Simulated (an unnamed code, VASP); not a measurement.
# The cost of calculations on SiC2

The system is a crystal of composition SiC2. A run at the HSE06 level (6 atoms, 6×6×2 k mesh) finished in 26 s in the unnamed code, on 4 threads of an Arm Neoverse V1.

Cell: 6 atoms, space group P3m1, edges of 2.930, 2.930 and 7.175 Å, angles of 90°, 90° and 120°, 8.89 Å³ per atom. Single points with forces and stress, run with the unnamed code. Settings: no spin polarisation. Each run used 4 threads of an Arm Neoverse V1.
- PBE (plane waves to 420 eV with PAW; 12×12×4 mesh; also bands on a path): 3.8 s; gap 1.33 eV, pressure 3.4 GPa, largest force 0.269 eV/Å
- r²SCAN (plane waves to 500 eV with PAW; 9×9×4 mesh; also fields on a grid): 4.2 s; gap 1.79 eV, pressure 0.0 GPa, largest force 0.001 eV/Å
- HSE06 (plane waves to 420 eV with PAW; 6×6×2 mesh; also bands on a path): 26 s; gap 2.20 eV, pressure −2.5 GPa, largest force 0.310 eV/Å
- PBE0 (plane waves to 420 eV with PAW; 6×6×2 mesh; also bands on a path and fields on a grid): 25 s; gap 2.92 eV, pressure −2.7 GPa, largest force 0.315 eV/Å

No ratio to PBE is drawn for r²SCAN, HSE06 or PBE0, since the runs differ in settings.

Starting cell: 6 atoms, space group P3m1, edges of 2.941, 2.941 and 7.213 Å, angles of 90°, 90° and 120°, 9.01 Å³ per atom. Relaxation of cell and atoms, computed with VASP 6.6.1. Settings: plane waves to 600 eV with PAW (C, Si); a 12×12×4 k mesh; no spin polarisation; r²SCAN. Result: relaxed volume 8.88 Å³/atom, gap 1.65 eV.

The HSE06 run was launched with `dft run input.yaml --threads 4 --pin off --max-ram 6451MiB --backend cpu --events-out ev --progress --plain --runs-dir out`.

Each time is the wall time of a single run on a host shared with other jobs, which makes it rough. The times of the unnamed code are those of a development build of December 2026. Gaps are read on the k mesh, which can miss the band edges. Results belong to these settings; their convergence is not shown here.
